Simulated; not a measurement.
# Be3TeCl4: results and run times by method

The system is a crystal of composition Be3TeCl4. A run at the r²SCAN level (8 atoms, 4×4×4 k mesh) finished in 37 s, on 1 thread of an AMD EPYC 7R43 (Zen 3).

Cell: 8 atoms, space group C2, edges of 5.817, 5.817 and 7.090 Å, angles of 100.2°, 100.2° and 91.4°, 29.01 Å³ per atom. Single points with forces and stress, computed with an electronic-structure code. Settings: no spin polarisation. Hardware for each run: 1 thread of an AMD EPYC 7R43 (Zen 3).

| Method | Basis | k mesh | Gap (eV) | Pressure (GPa) | Largest force (eV/Å) | Wall time |
| --- | --- | --- | --- | --- | --- | --- |
| PBE | PAW, 420 eV | 2×2×2 | 2.93 | 0.0 | 0.022 | 2.8 s |
| r²SCAN | PAW, 500 eV | 4×4×4 | 3.40 | −0.6 | 0.050 | 37 s |

No ratio is drawn from the two times, since the runs differ in settings.

The r²SCAN run was launched with `dft run input.yaml --threads 1 --pin off --max-ram 2560MiB --backend cpu --events-out ev --progress --plain --runs-dir out`.

Times are wall-clock times, each measured once on a shared host, where other jobs can slow it. The times of the program are those of a development build of December 2026. Gaps are read on the k mesh, which can miss the band edges. The results hold for the settings shown, and need not be converged.
